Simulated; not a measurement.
# Timings for C3H3Li: PBE, CCSD(T) and more

C3H3Li has 7 atoms, and is taken here as neutral and with spin multiplicity 1. A run at the CCSD(T)/def2-TZVPP level (154 basis functions) took 19 s, on 2 threads of an Arm Neoverse V2. Every run below took under a minute.

Neighbour distances: C–C 1.27 to 1.35 Å, Li–C 1.95 to 2.26 Å, C–H 1.08 to 1.09 Å. Single points, run with an electronic-structure code. Settings: def2-TZVPP (154 functions). Hardware for each run: 2 threads of an Arm Neoverse V2.
- PBE-D4: 1.4 s; energy −123.44940 hartree
- r²SCAN-D4: 2.8 s; energy −123.54901 hartree
- B3LYP-D4: 1.9 s; energy −123.64455 hartree
- PBE0-D4: 1.6 s; energy −123.46033 hartree, HOMO–LUMO gap 4.51 eV
- ωB97M-V: 6.0 s; energy −123.56185 hartree
- CCSD(T) (3 frozen orbitals): 19 s; energy −123.34257 hartree, correlation energy −0.57082 hartree

With matching settings and hardware, r²SCAN-D4 took about 2.0 times as long as PBE-D4, ωB97M-V about 4.3 times and CCSD(T) about 13 times.

The CCSD(T) run was launched with `dft run in.yaml --threads 2 --pin off --events-out ev --progress --plain --max-ram 4352MiB`.

Each time is the wall time of a single run on a shared host, where other jobs can slow it. The program was a development build of December 2026, and later builds may differ in speed. Unless noted, its times include a search for a lower state from other starts. The results hold for the settings shown, and need not be converged.
